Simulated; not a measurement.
# What PBE and PBE0 cost for C6H18GeSi

C6H18GeSi has 26 atoms, and is taken here as neutral and with spin multiplicity 3, which need not be its ground state. A run at the PBE0-D4/def2-TZVP level (379 basis functions) took 2.3 min, on 4 threads of an Arm Neoverse V2.

Neighbour distances include: Ge–Si 2.41 Å, Ge–C 1.99 Å, C–C 1.53 Å, Si–H 1.51 Å. Single points, run with an electronic-structure code. Settings: def2-TZVP (379 functions); unrestricted; no search from other starts. Each run used 4 threads of an Arm Neoverse V2.

| Method | Energy (hartree) | Wall time | Notes |
| --- | --- | --- | --- |
| PBE-D4 | −2605.07057 | 33 s | started from an earlier run |
| r²SCAN-D4 | −2605.67814 | 67 s | started from an earlier run |
| PBE0-D4 | −2605.19356 | 2.3 min |  |

No ratio to PBE-D4 is drawn for r²SCAN-D4 or PBE0-D4, because of different settings or a start from an earlier run.

The PBE0-D4 run was launched with `dft run in.yaml --threads 4 --pin off --events-out ev --progress --plain --max-ram 6963MiB`.

Each time is the wall time of a single run on a host shared with other jobs, which makes it rough. The times of the program are those of a development build of December 2026. The results hold for the settings shown, and need not be converged.
